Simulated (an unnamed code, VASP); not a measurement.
# SnClF: PBEsol and r²SCAN

The system is a crystal of composition SnClF. A relaxation of cell and atoms at the r²SCAN+rVV10 level (6 atoms, 6×6×6 k mesh) needed 3.4 min in the unnamed code, on 2 threads of an Arm Neoverse V1.

Starting cell: 6 atoms, space group R-3m, edges of 7.919 Å, angles of 33.8°, 22.83 Å³ per atom. Relaxation of cell and atoms, run with the unnamed code. Settings: plane waves to 500 eV with PAW; a 6×6×6 k mesh; no spin polarisation. r²SCAN+rVV10 took 3.4 min on 2 threads of an Arm Neoverse V1. Result: relaxed volume 23.72 Å³/atom, gap 3.44 eV.

The cell is the same as at the start above. Single point with forces, stress and fields on a grid, run with VASP 6.6.1. Settings: plane waves to 600 eV with PAW (Cl, F, Sn_d); a 6×6×6 k mesh; no spin polarisation. PBEsol result: gap 2.77 eV, pressure 0.0 GPa, largest force 0.066 eV/Å.

The r²SCAN+rVV10 run was launched with `dft run input.yaml --threads 2 --pin off --max-ram 2211MiB --backend cpu --events-out ev --progress --plain --runs-dir out`.

Each time is the wall time of a single run on a host shared with other jobs, which makes it rough. The unnamed code was a development build of December 2026, and later builds may differ in speed. Gaps are read on the k mesh, which can miss the band edges. Results belong to these settings; their convergence is not shown here.
